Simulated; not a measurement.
# AlSnH7O2 at 2 levels of theory: results, times and hardware

AlSnH7O2 has 11 atoms, and is taken here as neutral and with spin multiplicity 1. A geometry optimisation at the B3LYP/def2-SVP level (107 basis functions) needed 38 s, on 2 threads of an Arm Neoverse V1. Every run below took under a minute.

Neighbour distances at the start include: Sn–O 1.98 Å, Al–O 1.70 Å, Sn–H 1.71 to 1.73 Å, Al–H 1.59 Å. No bond of normal length joins AlSnH5O and H2O, which come within 2.21 Å. Geometry optimisation, run with an electronic-structure code. Settings: def2-SVP (107 functions); core potential. B3LYP took 38 s on 2 threads of an Arm Neoverse V1. Result: energy −611.30967 hartree, dipole 1.53 D.

Neighbour distances at the start include: Sn–O 1.99 Å, Al–O 1.72 Å, Sn–H 1.73 to 1.75 Å, Al–H 1.59 Å. No bond of normal length joins AlSnH5O and H2O, which come within 2.20 Å. Geometry optimisation, computed with an electronic-structure code. Settings: def2-SVP (107 functions); core potential. BLYP took 35 s on 2 threads of an Arm Neoverse V1. Result: energy −611.11033 hartree, dipole 1.48 D.

The B3LYP run was launched with `dft run input.yaml --threads 2 --pin off --max-ram 3072MiB --backend cpu --events-out ev --progress --plain --runs-dir out`.

Each time is the wall time of a single run on a host shared with other jobs, which makes it rough. The times of the program are those of a development build of December 2026. Unless noted, its times include a search for a lower state from other starts. Results belong to these settings; their convergence is not shown here.
